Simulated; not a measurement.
# What HF and r²SCAN cost for C3H5Cl2

C3H5Cl2 (SMILES Cl[CH]CCCl) has 10 atoms, and is taken here as neutral and with spin multiplicity 2. A run at the r²SCAN-D4/def2-SVP level (103 basis functions) needed 5.7 s, on 2 threads of an Intel Xeon at 2.5 GHz (Skylake/Cascade Lake). Every run below took under ten seconds.

Neighbour distances: C–Cl 1.69 to 1.78 Å, C–C 1.48 to 1.54 Å, C–H 1.08 to 1.09 Å. Single points, run with an electronic-structure code. Settings: unrestricted. Hardware for each run: 2 threads of an Intel Xeon at 2.5 GHz (Skylake/Cascade Lake).

| Method | Basis | Energy (hartree) | Wall time | Notes |
| --- | --- | --- | --- | --- |
| r²SCAN-D4 | def2-SVP (103 functions) | −1037.16906 | 5.7 s | no search from other starts |
| HF | STO-3G (38 functions) | −1024.24238 | 0.62 s |  |

No cost ratio is given, since the runs differ in settings.

The r²SCAN-D4/def2-SVP run was launched with `dft run input.yaml --threads 2 --pin off --max-ram 4350MiB --events-out events.jsonl --progress --plain --runs-dir runs`.

Times are wall-clock times, each measured once on a shared host, where other jobs can slow it. The program was a development build of December 2026, and later builds may differ in speed. Unless noted, its times include a search for a lower state from other starts. Results belong to these settings; their convergence is not shown here.
